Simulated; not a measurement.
# InAs: results and run times by method

The system is a crystal of composition InAs. A run at the r²SCAN level (2 atoms, 16×16×16 k mesh) took 56 s, on 1 thread of an Arm Neoverse V2. Every run below took under five minutes.

Cell: 2 atoms, space group I4mm, edges of 4.380 Å, angles of 127.5°, 127.5° and 77.4°, 25.65 Å³ per atom. Single points with forces and stress, computed with an electronic-structure code. Settings: a 16×16×16 k mesh; no spin polarisation. Each run used 1 thread of an Arm Neoverse V2.
- PBE (plane waves to 420 eV with PAW; also bands on a path, DOS, Bader charges, populations and fields on a grid): 78 s; no gap, pressure 0.0 GPa, largest force 0.001 eV/Å
- r²SCAN (plane waves to 500 eV with PAW): 56 s; no gap, pressure −2.0 GPa, largest force 0.045 eV/Å

No ratio is drawn from the two times, since the runs differ in settings.

The r²SCAN run was launched with `dft run input.yaml --threads 1 --pin off --max-ram 2560MiB --backend cpu --events-out ev --progress --plain --runs-dir out`.

Times are wall-clock times, each measured once on a shared host, where other jobs can slow it. The program was a development build of December 2026, and later builds may differ in speed. The results hold for the settings shown, and need not be converged.
